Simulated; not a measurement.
# H2TeO2 at 6 levels of theory: results, times and hardware

H2TeO2 (SMILES O[Te]O) has 5 atoms, and is taken here as neutral and with spin multiplicity 1. A run at the CCSD(T)/def2-TZVPP level (140 basis functions) took 36 s, on 2 threads of an Intel Xeon Platinum 8259CL (Cascade Lake). Every run below took under a minute.

Neighbour distances: Te–O 1.95 Å, O–H 0.96 Å. Single points, run with an electronic-structure code. Settings: def2-TZVPP (140 functions); core potential. Hardware for each run: 2 threads of an Intel Xeon Platinum 8259CL (Cascade Lake).

| Method | Energy (hartree) | Correlation energy (hartree) | HOMO–LUMO gap (eV) | Wall time | Notes |
| --- | --- | --- | --- | --- | --- |
| PBE-D4 | −419.58300 | – | – | 2.0 s |  |
| r²SCAN-D4 | −419.76904 | – | – | 3.3 s |  |
| B3LYP-D4 | −419.83292 | – | – | 2.5 s |  |
| PBE0-D4 | −419.58830 | – | 4.72 | 2.7 s |  |
| ωB97M-V | −419.66401 | – | – | 7.0 s |  |
| CCSD(T) | −418.90176 | −0.96165 | – | 36 s | 6 frozen orbitals |

On like hardware and at like settings, r²SCAN-D4 took about 1.6 times as long as PBE-D4, ωB97M-V about 3.5 times and CCSD(T) about 18 times.

The CCSD(T) run was launched with `dft run in.yaml --threads 2 --pin off --events-out ev --progress --plain --max-ram 4352MiB`.

Times are wall-clock times, each measured once on a shared host, where other jobs can slow it. The program was a development build of December 2026, and later builds may differ in speed. Unless noted, its times include a search for a lower state from other starts. The results hold for the settings shown, and need not be converged.
